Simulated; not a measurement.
# What PBEsol and HSE06 cost for C127O

The system is a supercell of composition C127O with a charge of +2 per cell. A run at the HSE06 level (128 atoms, 1×1×1 shifted k mesh) finished in 22 s, on one NVIDIA GB300 GPU and 8 threads of an Arm Neoverse V2. Every run below took under a minute.

Cell: 128 atoms, edges of 10.052 Å, angles of 60°, 5.61 Å³ per atom. Single point with forces, populations and analysis of states, computed with an electronic-structure code. Settings: plane waves to 420 eV with PAW; a 1×1×1 shifted k mesh; no spin polarisation; symmetry off. HSE06 took 22 s on one NVIDIA GB300 GPU and 8 threads of an Arm Neoverse V2. Result: gap 2.50 eV, largest force 0.212 eV/Å.

Starting cell: 128 atoms, edges of 10.052 Å, angles of 60°, 5.61 Å³ per atom. Its atoms' positions may differ from those above. Relaxation of the atoms, run with an electronic-structure code. Further output: populations. Settings: plane waves to 420 eV with PAW; a 1×1×1 shifted k mesh; no spin polarisation; symmetry off. PBEsol took 6.3 s on one NVIDIA GB300 GPU and 8 threads of an Arm Neoverse V2. Result: gap 1.13 eV.

The HSE06 run was launched with `dft run in.yaml --threads 8 --pin off --max-ram 118750MiB --runs-dir r --events-out ev --progress --plain --backend cuda --devices 0,`.

Each time is the wall time of a single run on a host shared with other jobs, which makes it rough. Other jobs may have used the GPU too. The times of the program are those of a development build of December 2026. Gaps lie between the cell's highest filled and lowest empty level on the k mesh. The 1×1×1 mesh is coarse, and a denser one would cost more. Results belong to these settings; their convergence is not shown here.
